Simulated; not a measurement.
# C6H4ClF at 2 levels of theory: results, times and hardware

C6H4ClF (SMILES FC1=C(Cl)C2C3C1C23) has 12 atoms, and is taken here as neutral and with spin multiplicity 1. A run at the r²SCAN-D4/def2-SVP level (136 basis functions) finished in 2.9 s, on 4 threads of an Arm Neoverse N1.

Neighbour distances: C–Cl 1.70 Å, C–F 1.33 Å, C–C 1.33 to 1.52 Å, C–H 1.07 to 1.08 Å. Single points, computed with an electronic-structure code. Each run used 4 threads of an Arm Neoverse N1.

| Method | Basis | Energy (hartree) | Wall time | Notes |
| --- | --- | --- | --- | --- |
| r²SCAN-D4 | def2-SVP (136 functions) | −790.36513 | 2.9 s | no search from other starts |
| HF | STO-3G (48 functions) | −779.24093 | 0.30 s |  |

No ratio is drawn from the two times, since the runs differ in settings.

The r²SCAN-D4/def2-SVP run was launched with `dft run input.yaml --threads 4 --pin off --max-ram 7830MiB --events-out events.jsonl --progress --plain --runs-dir runs`.

Times are wall-clock times, each measured once on a host shared with other jobs, which makes it rough. The program was a development build of December 2026, and later builds may differ in speed. Unless noted, its times include a search for a lower state from other starts. Results belong to these settings; their convergence is not shown here.
